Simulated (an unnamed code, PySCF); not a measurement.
# C3H6N2Si: results and run times by method

C3H6N2Si (SMILES [SiH3]c1c[nH]cn1) has 12 atoms, and is taken here as neutral and with spin multiplicity 1. A run at the CCSD(T)/def2-SVP level (118 basis functions) needed 5.4 s in the unnamed code, on 2 threads of an Intel Xeon 6975P-C (Granite Rapids).

Neighbour distances include: Si–C 1.87 Å, C–N 1.31 to 1.39 Å, C–C 1.39 Å, Si–H 1.49 to 1.50 Å. Single points, run with the unnamed code. Hardware for each run: 2 threads of an Intel Xeon 6975P-C (Granite Rapids).
- MP2 (def2-TZVPP, 281 functions; 10 frozen orbitals): 5.1 s; energy −516.01479 hartree, correlation energy −1.00375 hartree
- CCSD(T) (def2-SVP, 118 functions; 10 frozen orbitals): 5.4 s; energy −515.55087 hartree, correlation energy −0.89548 hartree

No cost ratio is given, since the runs differ in settings.

Another geometry was used too. Neighbour distances include: Si–C 1.87 Å, C–N 1.30 to 1.37 Å, C–C 1.37 Å, Si–H 1.46 to 1.47 Å. NMR calculation with field gradients and fields on a grid, computed with PySCF 2.14.0 (with in-house routines). Settings: pcSseg-1 (139 functions); density fitting; PBE0. Result: mean C shielding 52.3 ppm, mean H shielding 25.59 ppm, HOMO–LUMO gap 7.40 eV.

Neighbour distances include: Si–C 1.87 Å, C–N 1.30 to 1.37 Å, C–C 1.37 Å, Si–H 1.46 to 1.47 Å. Single point, computed with the unnamed code. Settings: def2-SVP (118 functions); no search from other starts. r²SCAN-D4 took 1.2 s on 2 threads of an Intel Xeon 6975P-C (Granite Rapids). Result: energy −516.50139 hartree, HOMO–LUMO gap 5.76 eV.

The CCSD(T)/def2-SVP run was launched with `dft run input.yaml --threads 2 --pin off --max-ram 5220MiB --events-out events.jsonl --progress --plain --runs-dir runs`.

Times are wall-clock times, each measured once on a host shared with other jobs, which makes it rough. The times of the unnamed code are those of a development build of December 2026. Unless noted, its times include a search for a lower state from other starts. Results belong to these settings; their convergence is not shown here.
